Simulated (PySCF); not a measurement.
How long does PBE0 take for C4H6Ca?

C4H6Ca has 11 atoms, and is taken here with a charge of +2 and with spin multiplicity 1. A run at the PBE0-D3(BJ)/def2-TZVP level (196 basis functions) took 6.5 s in PySCF, on 1 thread of an Intel Xeon Platinum 8581C (Emerald Rapids).

Neighbour distances: Ca–C 2.62 to 2.64 Å, C–C 1.36 to 1.56 Å, Ca–H 2.44 to 2.45 Å, C–H 1.10 to 1.12 Å. Single points, computed with PySCF 2.14.0 (with in-house routines). Settings: def2-TZVP (196 functions); density fitting. Each one ran with 1 thread of an Intel Xeon Platinum 8581C (Emerald Rapids).

Method        Energy (hartree)  HOMO–LUMO gap (eV)  Wall time
PBE-D3(BJ)    −832.59201        4.04                14 s
LC-ωPBE       −832.75979        10.90               15 s
PBE0-D3(BJ)   −832.66161        6.25                6.5 s
ωB97X-D3(BJ)  −833.10843        10.39               8.2 s

At the same numerical settings on the same kind of machine, PBE0-D3(BJ) took about 0.45 times as long as PBE-D3(BJ). A ratio under one can come from fewer iterations or a quieter host.

Each time is the wall time of a single run on a host shared with other jobs, which makes it rough. Results belong to these settings; their convergence is not shown here.
